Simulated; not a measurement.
# Timings for CH3BrN2: LDA and PBE0

CH3BrN2 (SMILES N=C(N)Br) has 7 atoms, and is taken here as neutral and with spin multiplicity 1. A geometry optimisation at the PBE0-D4/def2-SVP level (89 basis functions) took 36 s, on 1 thread of an Intel Xeon at 2.7 GHz. Every run below took under a minute.

Neighbour distances at the start: C–Br 1.86 Å, C–N 1.22 to 1.32 Å, N–H 1.02 to 1.04 Å. Geometry optimisation, computed with an electronic-structure code. Settings: def2-SVP (89 functions). PBE0-D4 took 36 s on 1 thread of an Intel Xeon at 2.7 GHz. Result: energy −2722.67552 hartree, dipole 4.07 D.

Neighbour distances at the start: C–Br 1.95 Å, C–N 1.27 to 1.37 Å, N–H 1.02 to 1.03 Å. Geometry optimisation, run with an electronic-structure code. Settings: def2-SVP (89 functions). LDA took 13 s on 1 thread of an Arm Neoverse V2. Result: energy −2718.33317 hartree, dipole 4.16 D.

The PBE0-D4 run was launched with `dft run input.yaml --threads 1 --pin off --max-ram 2048MiB --backend cpu --events-out ev --progress --plain --runs-dir out`.

Each time is the wall time of a single run on a shared host, where other jobs can slow it. The times of the program are those of a development build of December 2026. Unless noted, its times include a search for a lower state from other starts. The results hold for the settings shown, and need not be converged.
